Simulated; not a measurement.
# The cost of calculations on TaH3OCl3F

TaH3OCl3F has 9 atoms, and is taken here as neutral and with spin multiplicity 1. A geometry optimisation at the PBE0-D4/def2-SVP level (129 basis functions) finished in 33 s, on 4 threads of an Arm Neoverse V1. Every run below took under a minute.

Neighbour distances at the start include: Ta–Cl 2.27 to 2.32 Å, Ta–F 1.89 Å, Ta–O 1.97 Å, O–H 0.97 Å. No bond of normal length joins TaHOCl3F and H2, which come within 2.22 Å. Geometry optimisation, computed with an electronic-structure code. Settings: def2-SVP (129 functions); core potential. PBE0-D4 took 33 s on 4 threads of an Arm Neoverse V1. Result: energy −1613.55971 hartree, dipole 2.06 D.

Neighbour distances at the start include: Ta–Cl 2.32 to 2.36 Å, Ta–F 1.91 Å, Ta–O 1.88 Å, O–H 0.98 Å. No bond of normal length joins TaHOCl3F and H2, which come within 2.13 Å. Geometry optimisation, computed with an electronic-structure code. Settings: def2-SVP (129 functions); core potential. PBE took 16 s on 4 threads of an AMD EPYC 7R43 (Zen 3). Result: energy −1613.49583 hartree, dipole 2.12 D.

The PBE0-D4 run was launched with `dft run input.yaml --threads 4 --pin off --max-ram 5120MiB --backend cpu --events-out ev --progress --plain --runs-dir out`.

Each time is the wall time of a single run on a shared host, where other jobs can slow it. The times of the program are those of a development build of December 2026. Unless noted, its times include a search for a lower state from other starts. The results hold for the settings shown, and need not be converged.
